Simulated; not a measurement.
CH3Br4OTa: results and run times by method

CH3Br4OTa has 10 atoms, and is taken here as neutral and with spin multiplicity 1. A run at the CCSD(T)/def2-TZVP level (253 basis functions) took 5.9 min, on 8 threads of an Arm Neoverse V2. Every run below took under ten minutes.

Neighbour distances: Ta–Br 2.46 to 2.52 Å, Ta–O 1.83 Å, C–O 1.40 Å, C–H 1.10 Å. Single points, run with an electronic-structure code. Settings: core potential. Each one ran with 8 threads of an Arm Neoverse V2.

Method     Basis                      Energy (hartree)  Dipole (D)  Wall time  Notes
LDA        def2-TZVPP                 −10453.90528      3.26        3.4 s      also forces
PBE-D4     def2-TZVPP                 −10467.50115      3.18        5.3 s      also forces
B97M-V     def2-TZVPP                 −10467.26649      3.13        26 s       also forces
r²SCAN-D4  def2-TZVPP                 −10469.05484      3.25        11 s       also forces
B3LYP-D4   def2-TZVPP                 −10469.27913      3.16        14 s       also forces
PBE0-D4    def2-TZVPP                 −10467.80942      3.17        13 s       also forces
ωB97M-V    def2-TZVPP                 −10468.42129      3.20        31 s       also forces
PBE-QIDH   def2-TZVPP                 −10466.28599      –           17 s
MP2        def2-TZVPP                 −10462.31738      –           11 s
CCSD(T)    def2-TZVP (253 functions)  −10462.35868      –           5.9 min

With matching settings and hardware, r²SCAN-D4/def2-TZVPP took about 2.1 times as long as PBE-D4/def2-TZVPP, and ωB97M-V/def2-TZVPP about 5.8 times. No ratio to PBE-D4/def2-TZVPP is drawn for PBE-QIDH/def2-TZVPP, MP2/def2-TZVPP or CCSD(T)/def2-TZVP, since the runs differ in settings.

The CCSD(T)/def2-TZVP run was launched with:
    dft run input.yaml --threads 8 --pin off --max-ram 18432MiB --backend cpu --events-out ev --progress --plain --runs-dir out

Times are wall-clock times, each measured once on a host shared with other jobs, which makes it rough. The times of the program are those of a development build of December 2026. Unless noted, its times include a search for a lower state from other starts. Results belong to these settings; their convergence is not shown here.
